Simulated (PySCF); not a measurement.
# What TPSS and PBE0 cost for CH6AlClOSi

CH6AlClOSi (SMILES [CH3][Al]([Cl])[O][SiH3]) has 11 atoms, and is taken here as neutral and with spin multiplicity 1. A run at the PBE0/def2-SVP level (112 basis functions) took 53 s in PySCF, on 1 thread of an Intel Xeon at 2.7 GHz.

Neighbour distances include: Al–Cl 2.10 Å, Si–O 1.63 Å, Al–O 1.68 Å, Al–C 1.93 Å. Single points with forces, computed with PySCF 2.14.0. Hardware for each run: 1 thread of an Intel Xeon at 2.7 GHz.
- TPSS (6-31+G*, 114 functions): 1.7 min; energy −1109.26413 hartree, HOMO–LUMO gap 6.14 eV, dipole 1.77 D
- HF (def2-SVP, 112 functions): 21 s; energy −1106.36645 hartree, HOMO–LUMO gap 14.52 eV, dipole 1.56 D
- B3LYP (6-31G*, 99 functions; Cartesian functions): 52 s; energy −1109.23959 hartree, HOMO–LUMO gap 7.82 eV, dipole 1.83 D
- PBE0 (def2-SVP, 112 functions): 53 s; energy −1108.31244 hartree, HOMO–LUMO gap 8.37 eV, dipole 1.58 D
- ωB97X (def2-SVP, 112 functions): 87 s; energy −1108.79539 hartree, HOMO–LUMO gap 12.79 eV, dipole 1.59 D

With matching settings and hardware, PBE0/def2-SVP took about 2.6 times as long as HF/def2-SVP. No ratio to HF/def2-SVP is drawn for B3LYP/6-31G*, since the runs differ in settings.

The PBE0/def2-SVP run was launched with `OMP_NUM_THREADS=1 python input.py`.

Times are wall-clock times, each measured once on a host shared with other jobs, which makes it rough. Results belong to these settings; their convergence is not shown here.
